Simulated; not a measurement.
# CuCd6Te6Cl2 at 3 levels of theory: results, times and hardware

CuCd6Te6Cl2 has 15 atoms, and is taken here with a charge of +1 and with spin multiplicity 1. A run at the PBE0-D4/def2-TZVP level (659 basis functions) took 11 s, on one NVIDIA H100 GPU and 2 threads of an AMD EPYC 7R13 (Zen 3). Every run below took under a minute.

Neighbour distances include: Cd–Te 2.68 to 3.28 Å, Cd–Cd 3.17 to 3.56 Å, Cu–Te 2.62 to 2.63 Å, Cu–Cd 2.78 to 2.95 Å. Single points, computed with an electronic-structure code. Settings: def2-TZVP (659 functions); no search from other starts; density fitting; core potential. Each one ran with one NVIDIA H100 GPU and 2 threads of an AMD EPYC 7R13 (Zen 3).

| Method | Energy (hartree) | HOMO–LUMO gap (eV) | Wall time | Notes |
| --- | --- | --- | --- | --- |
| PBE-D4 | −5175.58616 | 0.13 | 6.5 s | started from an earlier run |
| PBE0-D4 | −5175.68600 | 1.34 | 11 s |  |
| r²SCAN0-D4 | −5176.63100 | 1.39 | 11 s | started from an earlier run |

No ratio to PBE-D4 is drawn for PBE0-D4 or r²SCAN0-D4, because of different settings or a start from an earlier run.

The PBE0-D4 run was launched with `dft run in.yaml --threads 2 --pin off --events-out ev --progress --plain --max-ram 32768MiB --backend cuda --devices 0, --max-vram 18GiB`.

Each time is the wall time of a single run on a shared host, where other jobs can slow it. Other jobs may have used the GPU too. The times of the program are those of a development build of December 2026. Results belong to these settings; their convergence is not shown here.
